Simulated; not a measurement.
# Timings for Na5: PBE, CCSD(T) and more

Na5 has 5 atoms, and is taken here with a charge of −1 and with spin multiplicity 1. A run at the CCSD(T)/def2-TZVPPD level (175 basis functions) finished in 1.8 min, on 4 threads of an Arm Neoverse V1, building on an earlier run.

Neighbour distances: Na–Na 3.32 to 3.77 Å. Single points, run with an electronic-structure code. Settings: no search from other starts; started from an earlier run. Each run used 4 threads of an Arm Neoverse V1.
- LDA (def2-TZVPD, 175 functions): 1.4 s; energy −807.28581 hartree, HOMO–LUMO gap 0.82 eV
- PBE (def2-TZVPD, 175 functions; also forces): 2.7 s; energy −810.93551 hartree, HOMO–LUMO gap 0.81 eV
- r²SCAN (def2-TZVPD, 175 functions): 5.5 s; energy −811.33956 hartree, HOMO–LUMO gap 0.92 eV
- HF (def2-TZVPD, 175 functions): 1.4 s; energy −809.28620 hartree, HOMO–LUMO gap 3.40 eV
- PBE0 (def2-TZVPD, 175 functions): 3.2 s; energy −811.00052 hartree, HOMO–LUMO gap 1.57 eV
- CCSD(T) (def2-TZVPPD, 175 functions; 5 frozen orbitals): 1.8 min; energy −810.24203 hartree, correlation energy −0.95580 hartree

No ratio to PBE/def2-TZVPD is drawn for r²SCAN/def2-TZVPD, PBE0/def2-TZVPD or CCSD(T)/def2-TZVPPD, since the runs differ in settings.

The CCSD(T)/def2-TZVPPD run was launched with `dft run in.yaml --threads 4 --pin off --events-out ev --progress --plain --max-ram 3916MiB`.

Times are wall-clock times, each measured once on a host shared with other jobs, which makes it rough. The program was a development build of December 2026, and later builds may differ in speed. The results hold for the settings shown, and need not be converged.
